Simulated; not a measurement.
# CH7O3Si: results and run times by method

CH7O3Si (SMILES C[Si](O)(O)[OH2+]) has 12 atoms, and is taken here with a charge of +1 and with spin multiplicity 3, which need not be its ground state. A run at the PBE0/def2-SVPD level (169 basis functions) finished in 31 s, on 2 threads of an Arm Neoverse V1. Every run below took under a minute.

Neighbour distances: Si–O 1.62 to 1.85 Å, Si–C 1.82 Å, O–H 0.97 to 0.98 Å, C–H 1.10 Å. Single point, run with an electronic-structure code. Settings: def2-SVPD (169 functions); unrestricted. PBE0 took 31 s on 2 threads of an Arm Neoverse V1. Result: energy −556.38810 hartree.

Another geometry was used too. Neighbour distances: Si–O 1.60 to 1.84 Å, Si–C 1.87 Å, O–H 0.95 to 0.97 Å, C–H 1.09 Å. Single point, computed with an electronic-structure code. Settings: def2-SVP (109 functions); unrestricted; no search from other starts. r²SCAN-D4 took 5.1 s on 2 threads of an Arm Neoverse V1. Result: energy −556.61690 hartree.

The PBE0/def2-SVPD run was launched with `dft run input.yaml --threads 2 --pin off --max-ram 4350MiB --events-out events.jsonl --progress --plain --runs-dir runs`.

Times are wall-clock times, each measured once on a shared host, where other jobs can slow it. The program was a development build of December 2026, and later builds may differ in speed. Unless noted, its times include a search for a lower state from other starts. Results belong to these settings; their convergence is not shown here.
